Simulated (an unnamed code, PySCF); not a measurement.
# What CCSD(T) cost for C3H6K

C3H6K has 10 atoms, and is taken here with a charge of +1 and with spin multiplicity 1. A run at the CCSD(T)/def2-TZVP level (162 basis functions) needed 85 s in the unnamed code, on 2 threads of an AMD EPYC (Zen 3).

Neighbour distances: K–C 3.07 to 3.31 Å, C–C 1.34 to 1.49 Å, C–H 1.10 Å. Single points, computed with the unnamed code. Each run used 2 threads of an AMD EPYC (Zen 3).
- PBE0 (def2-TZVPD, 201 functions; also forces): 19 s; energy −717.39214 hartree, HOMO–LUMO gap 6.75 eV
- CCSD(T) (def2-TZVP, 162 functions; 8 frozen orbitals): 85 s; energy −716.85419 hartree, correlation energy −0.71795 hartree

No cost ratio is given, since the runs differ in settings.

Another geometry was used too. Neighbour distances: K–C 3.06 to 3.31 Å, C–C 1.34 to 1.49 Å, C–H 1.10 Å. Single points, computed with PySCF 2.14.0 (with in-house routines). Settings: def2-TZVP (162 functions); density fitting. Hardware for each run: 1 thread of an Arm Neoverse V2.
- BP86-D3(BJ): energy −717.76924 hartree, HOMO–LUMO gap 5.23 eV
- HF: energy −716.13620 hartree, HOMO–LUMO gap 10.67 eV
- PBE0-D3(BJ): energy −717.39719 hartree, HOMO–LUMO gap 6.74 eV

The CCSD(T)/def2-TZVP run was launched with `dft run input.yaml --threads 2 --pin off --max-ram 4350MiB --events-out events.jsonl --progress --plain --runs-dir runs`.

Each time is the wall time of a single run on a host shared with other jobs, which makes it rough. The unnamed code was a development build of December 2026, and later builds may differ in speed. Unless noted, its times include a search for a lower state from other starts. The results hold for the settings shown, and need not be converged.
